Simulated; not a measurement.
# What PBE and CCSD(T) cost for C2H4AlN

C2H4AlN has 8 atoms, and is taken here as neutral and with spin multiplicity 1. A run at the CCSD(T)/def2-TZVPP level (191 basis functions) finished in 36 s, on 2 threads of an Arm Neoverse V2.

Neighbour distances include: Al–N 2.12 Å, Al–C 2.08 to 2.10 Å, C–N 1.27 to 1.28 Å, C–H 1.09 Å. No bond of normal length joins C2H2AlN and H2, which come within 2.59 Å. Single points, computed with an electronic-structure code. Settings: def2-TZVPP (191 functions). Hardware for each run: 2 threads of an Arm Neoverse V2.

| Method | Energy (hartree) | Correlation energy (hartree) | HOMO–LUMO gap (eV) | Wall time | Notes |
| --- | --- | --- | --- | --- | --- |
| PBE-D4 | −375.42564 | – | – | 1.7 s |  |
| r²SCAN-D4 | −375.61192 | – | – | 3.3 s |  |
| B3LYP-D4 | −375.75046 | – | – | 2.0 s |  |
| PBE0-D4 | −375.43895 | – | 4.33 | 1.9 s |  |
| ωB97M-V | −375.63560 | – | – | 8.0 s |  |
| CCSD(T) | −374.99269 | −0.68482 | – | 36 s | 8 frozen orbitals |

With matching settings and hardware, r²SCAN-D4 took about 1.9 times as long as PBE-D4, ωB97M-V about 4.7 times and CCSD(T) about 21 times.

The CCSD(T) run was launched with `dft run in.yaml --threads 2 --pin off --events-out ev --progress --plain --max-ram 4352MiB`.

Times are wall-clock times, each measured once on a shared host, where other jobs can slow it. The program was a development build of December 2026, and later builds may differ in speed. Unless noted, its times include a search for a lower state from other starts. Results belong to these settings; their convergence is not shown here.
